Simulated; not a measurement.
# C8H10O: results and run times by method

C8H10O (SMILES COc1ccccc1C) has 19 atoms, and is taken here as neutral and with spin multiplicity 1. A run at the B2PLYP/def2-TZVPP level finished in 33 s, on 8 threads of an Intel Xeon at 2.5 GHz (Skylake/Cascade Lake). Every run below took under a minute.

Neighbour distances: C–O 1.36 to 1.40 Å, C–C 1.38 to 1.49 Å, C–H 1.08 to 1.10 Å. Single points, run with an electronic-structure code. Settings: def2-TZVPP. Hardware for each run: 8 threads of an Intel Xeon at 2.5 GHz (Skylake/Cascade Lake).

| Method | Energy (hartree) | Wall time | Notes |
| --- | --- | --- | --- |
| LDA | −382.81629 | 6.0 s |  |
| PBE-D4 | −385.75706 | 8.3 s |  |
| r²SCAN-D4 | −386.01689 | 14 s |  |
| B3LYP-D4 | −386.27279 | 11 s |  |
| PBE0-D4 | −385.79160 | 10 s |  |
| ωB97M-V | −386.07086 | 25 s |  |
| B2PLYP | −385.90158 | 33 s | 9 frozen orbitals |

With matching settings and hardware, r²SCAN-D4 took about 1.7 times as long as PBE-D4, ωB97M-V about 3.1 times and B2PLYP about 4.0 times.

The B2PLYP run was launched with `dft run input.yaml --threads 8 --pin off --max-ram 22528MiB --backend cpu --events-out ev --progress --plain --runs-dir out`.

Times are wall-clock times, each measured once on a host shared with other jobs, which makes it rough. The program was a development build of December 2026, and later builds may differ in speed. Unless noted, its times include a search for a lower state from other starts. The results hold for the settings shown, and need not be converged.
